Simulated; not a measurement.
# How long does r²SCAN take for Li3Pt?

The system is a crystal of composition Li3Pt. A relaxation of cell and atoms at the r²SCAN level (8 atoms, 6×6×4 k mesh) needed 49 s, on 1 thread of a virtual AMD Turin (Zen 5).

Starting cell: 8 atoms, space group P6_3/mmc, edges of 5.462, 5.462 and 4.384 Å, angles of 90°, 90° and 120°, 14.16 Å³ per atom. Relaxations of cell and atoms, computed with an electronic-structure code. Settings: a 6×6×4 k mesh; no spin polarisation.
- PBE (plane waves to 420 eV with PAW): 21 s on 1 thread of an Arm Neoverse V1; relaxed volume 14.32 Å³/atom, no gap
- r²SCAN (plane waves to 500 eV with PAW): 49 s on 1 thread of a virtual AMD Turin (Zen 5); relaxed volume 14.03 Å³/atom, no gap

No cost ratio is given, since the runs differ in hardware and settings.

The r²SCAN run was launched with `dft run input.yaml --threads 1 --pin off --max-ram 3072MiB --backend cpu --events-out ev --progress --plain --runs-dir out`.

Times are wall-clock times, each measured once on a host shared with other jobs, which makes it rough. The program was a development build of December 2026, and later builds may differ in speed. Results belong to these settings; their convergence is not shown here.
